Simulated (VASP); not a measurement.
# How long does PBE0 take for Be16C7?

The system is a supercell of composition Be16C7 with a charge of −1 per cell. A run at the PBE0 level (23 atoms, 1×1×1 k mesh) needed 3.6 min in VASP, on one NVIDIA H100 GPU and 1 MPI rank on an AMD EPYC 7R13 (Zen 3).

Cell: 23 atoms, edges of 6.121 Å, angles of 60°, 7.05 Å³ per atom. Single point with forces, stress, populations and field gradients, computed with VASP 6.6.1. Settings: plane waves to 520 eV with PAW (Be, C); a 1×1×1 k mesh; spin-polarised; total moment held. PBE0 (PRECFOCK = Fast) took 3.6 min on one NVIDIA H100 GPU and 1 MPI rank on an AMD EPYC 7R13 (Zen 3). Result: largest force 0.075 eV/Å, net moment 1.00 μB.

The time of PBE0 includes a first step with PBE, which took 78 s. A busy host probably lengthened the run of PBE0.

Cell: 23 atoms, edges of 6.121 Å, angles of 60°, 7.05 Å³ per atom. Its atoms' positions may differ from those above. Single point with forces, stress, populations and field gradients, computed with VASP 6.6.1. Settings: plane waves to 520 eV with PAW (Be, C); a 1×1×1 k mesh; spin-polarised; total moment held. HSE06 (PRECFOCK = Fast) took 4.0 min on one NVIDIA H100 GPU and 1 MPI rank on an AMD EPYC 7R13 (Zen 3). Result: largest force 0.083 eV/Å, net moment 1.00 μB.

The time of HSE06 includes a first step with PBE, which took 39 s.

Each step of the PBE0 run was launched with `mpirun -np 1 vasp_std > vasp.out`.

Each time is the wall time of a single run on a host shared with other jobs, which makes it rough. Other jobs may have used the GPU too. The 1×1×1 mesh is coarse, and a denser one would cost more. The results hold for the settings shown, and need not be converged.
